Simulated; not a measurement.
# SrHf31O64 at 2 levels of theory: results, times and hardware

The system is a supercell of composition SrHf31O64 with a charge of −1 per cell. A run at the r²SCAN level (96 atoms, 1×1×1 k mesh) needed 6.7 s, on one NVIDIA H100 GPU and 4 threads of an AMD EPYC 7R13 (Zen 3).

Cell: 96 atoms, edges of 10.589, 11.438 and 10.203 Å, angles of 90°, 90° and 62.4°, 11.41 Å³ per atom. Single points with forces, run with an electronic-structure code. Settings: a 1×1×1 k mesh; spin-polarised; total moment held. Each one ran with one NVIDIA H100 GPU and 4 threads of an AMD EPYC 7R13 (Zen 3).
- PBE (plane waves to 420 eV with PAW (an earlier set); started from an earlier run): 4.2 s; gap 0.07 eV, largest force 0.035 eV/Å, net moment 1.00 μB
- r²SCAN (plane waves to 500 eV with PAW (an earlier set)): 6.7 s; gap 0.11 eV, largest force 0.227 eV/Å, net moment 1.00 μB

No ratio is drawn from the two times, since the runs differ in settings.

Times are wall-clock times, each measured once on a shared host, where other jobs can slow it. Other jobs may have used the GPU too. The times of the program are those of a development build of December 2026. With spin, its times can include a search for a lower state. Gaps lie between the cell's highest filled and lowest empty level on the k mesh. The results hold for the settings shown, and need not be converged.
